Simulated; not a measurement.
# What HF and r²SCAN cost for C2H7LiO2Sn

C2H7LiO2Sn has 13 atoms, and is taken here as neutral and with spin multiplicity 1. A run at the r²SCAN-D4/def2-SVP level (126 basis functions) finished in 7.5 s, on 2 threads of an Intel Xeon at 2.5 GHz (Skylake/Cascade Lake). Every run below took under ten seconds.

Neighbour distances include: Sn–O 2.09 Å, Li–Sn 2.83 Å, C–O 1.39 to 1.42 Å, C–C 1.52 Å. Single points, run with an electronic-structure code. Each one ran with 2 threads of an Intel Xeon at 2.5 GHz (Skylake/Cascade Lake).
- r²SCAN-D4 (def2-SVP, 126 functions; no search from other starts; core potential): 7.5 s; energy −452.40643 hartree
- HF (STO-3G, 59 functions): 2.6 s; energy −6197.16466 hartree

No ratio is drawn from the two times, since the runs differ in settings.

The r²SCAN-D4/def2-SVP run was launched with `dft run input.yaml --threads 2 --pin off --max-ram 4350MiB --events-out events.jsonl --progress --plain --runs-dir runs`.

Times are wall-clock times, each measured once on a host shared with other jobs, which makes it rough. The times of the program are those of a development build of December 2026. Unless noted, its times include a search for a lower state from other starts. Results belong to these settings; their convergence is not shown here.
